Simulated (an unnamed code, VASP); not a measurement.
# LaI: results and run times by method

The system is a crystal of composition LaI. A run at the HSE06 level (4 atoms, 6×6×2 k mesh) took 70 s in the unnamed code, on 2 threads of an Arm Neoverse V2.

Cell: 4 atoms, space group P6_3/mmc, edges of 3.977, 3.977 and 9.713 Å, angles of 90°, 90° and 120°, 33.27 Å³ per atom. Single points with forces, stress, populations and fields on a grid, computed with the unnamed code. Settings: no spin polarisation. Hardware for each run: 2 threads of an Arm Neoverse V2.
- PBE (plane waves to 420 eV with PAW; 10×10×4 mesh; also bands on a path, DOS and Bader charges): 31 s; no gap, pressure 0.0 GPa
- r²SCAN (plane waves to 500 eV with PAW; 10×10×4 mesh): 22 s; no gap, pressure 0.4 GPa
- HSE06 (plane waves to 420 eV with PAW; 6×6×2 mesh): 70 s; no gap, pressure −0.7 GPa

No ratio to PBE is drawn for r²SCAN or HSE06, since the runs differ in settings.

Starting cell: 4 atoms, space group P6_3/mmc, edges of 3.929, 3.929 and 9.712 Å, angles of 90°, 90° and 120°, 32.46 Å³ per atom. Relaxations of cell and atoms, run with VASP 6.6.1. Settings: plane waves to 600 eV with PAW (I, La); no spin polarisation.
- PBEsol-D3(BJ) (6×6×3 mesh): relaxed volume 29.79 Å³/atom, no gap
- r²SCAN (9×9×4 mesh): relaxed volume 33.52 Å³/atom, no gap

The HSE06 run was launched with `dft run input.yaml --threads 2 --pin off --max-ram 2662MiB --backend cpu --events-out ev --progress --plain --runs-dir out`.

Times are wall-clock times, each measured once on a shared host, where other jobs can slow it. The times of the unnamed code are those of a development build of December 2026. Results belong to these settings; their convergence is not shown here.
